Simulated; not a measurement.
# GeSi3H2 at 2 levels of theory: results, times and hardware

GeSi3H2 (SMILES [Si]=[Si]=[Si]=[GeH2]) has 6 atoms, and is taken here as neutral and with spin multiplicity 1. A run at the r²SCAN-D4/def2-SVP level (96 basis functions) needed 1.6 s, on 1 thread of an Intel Xeon 6975P-C (Granite Rapids).

Neighbour distances: Ge–Si 2.42 Å, Si–Si 2.17 to 2.19 Å, Ge–H 1.70 Å. Single points, computed with an electronic-structure code. Each one ran with 1 thread of an Intel Xeon 6975P-C (Granite Rapids).
- r²SCAN-D4 (def2-SVP, 96 functions; no search from other starts): 1.6 s; energy −2945.89839 hartree, HOMO–LUMO gap 1.35 eV
- HF (STO-3G, 47 functions): 2.5 s; energy −2909.35510 hartree

No cost ratio is given, since the runs differ in settings.

The r²SCAN-D4/def2-SVP run was launched with `dft run input.yaml --threads 1 --pin off --max-ram 2610MiB --events-out events.jsonl --progress --plain --runs-dir runs`.

Each time is the wall time of a single run on a shared host, where other jobs can slow it. The times of the program are those of a development build of December 2026. Unless noted, its times include a search for a lower state from other starts. Results belong to these settings; their convergence is not shown here.
